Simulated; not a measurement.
# Ti2N2 at 3 levels of theory: results, times and hardware

Ti2N2 has 4 atoms, and is taken here with a charge of −1 and with spin multiplicity 2. A run at the PBE0-D4/def2-TZVPD level (170 basis functions) finished in 15 s, on 4 threads of an Arm Neoverse V2, building on an earlier run. Every run below took under a minute.

Neighbour distances: Ti–Ti 2.51 Å, Ti–N 1.77 Å. Single points, computed with an electronic-structure code. Settings: def2-TZVPD (170 functions); unrestricted; no search from other starts; started from an earlier run. Each run used 4 threads of an Arm Neoverse V2.

| Method | Energy (hartree) | Wall time |
| --- | --- | --- |
| PBE-D4 | −1808.00096 | 6.0 s |
| r²SCAN-D4 | −1808.41662 | 26 s |
| PBE0-D4 | −1807.97974 | 15 s |

No ratio to PBE-D4 is drawn for r²SCAN-D4 or PBE0-D4, because of a start from an earlier run. The highest filled level lies above zero in at least one run, where the extra charge is then held only by the finite basis. ⟨S²⟩ of the unrestricted determinant reaches 1.23, against 0.75 for a pure spin state.

The PBE0-D4 run was launched with `dft run in.yaml --threads 4 --pin off --events-out ev --progress --plain --max-ram 3916MiB`.

Times are wall-clock times, each measured once on a shared host, where other jobs can slow it. The program was a development build of December 2026, and later builds may differ in speed. Results belong to these settings; their convergence is not shown here.
